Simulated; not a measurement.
# What PBEsol and HSE06 cost for CaSi17N24

The system is a supercell of composition CaSi17N24 with a charge of +1 per cell. A run at the HSE06 level (42 atoms, 1×1×1 shifted k mesh) needed 2.3 min, on 7 threads of an Arm Neoverse V2. Every run below took under five minutes.

Starting cell: 42 atoms, edges of 7.625, 7.625 and 8.731 Å, angles of 90°, 90° and 120°, 10.47 Å³ per atom. Relaxation of the atoms, computed with an electronic-structure code. Further output: populations. Settings: plane waves to 420 eV with PAW; a 1×1×1 shifted k mesh; spin-polarised; symmetry off. PBEsol took 40 s on 7 threads of an Arm Neoverse V2. Result: gap 0.16 eV, net moment 3.00 μB.

Cell: 42 atoms, edges of 7.625, 7.625 and 8.731 Å, angles of 90°, 90° and 120°, 10.47 Å³ per atom. Its atoms' positions may differ from those above. Single point with forces, populations and analysis of states, run with an electronic-structure code. Settings: plane waves to 420 eV with PAW; a 1×1×1 shifted k mesh; spin-polarised; symmetry off; total moment held. HSE06 took 2.3 min on 7 threads of an Arm Neoverse V2. Result: gap 0.94 eV, largest force 1.339 eV/Å, net moment 1.00 μB.

At one k point in this cell, the results of HSE06 may be off. The forces show that the atoms are well away from equilibrium.

The HSE06 run was launched with `dft run in.yaml --threads 7 --pin off --max-ram 13300MiB --runs-dir r --events-out ev --progress --plain`.

Each time is the wall time of a single run on a shared host, where other jobs can slow it. The program was a development build of December 2026, and later builds may differ in speed. With spin, its times can include a search for a lower state. Gaps lie between the cell's highest filled and lowest empty level on the k mesh. The 1×1×1 mesh is coarse, and a denser one would cost more. Some runs may not have reached the lowest state. Results belong to these settings; their convergence is not shown here.
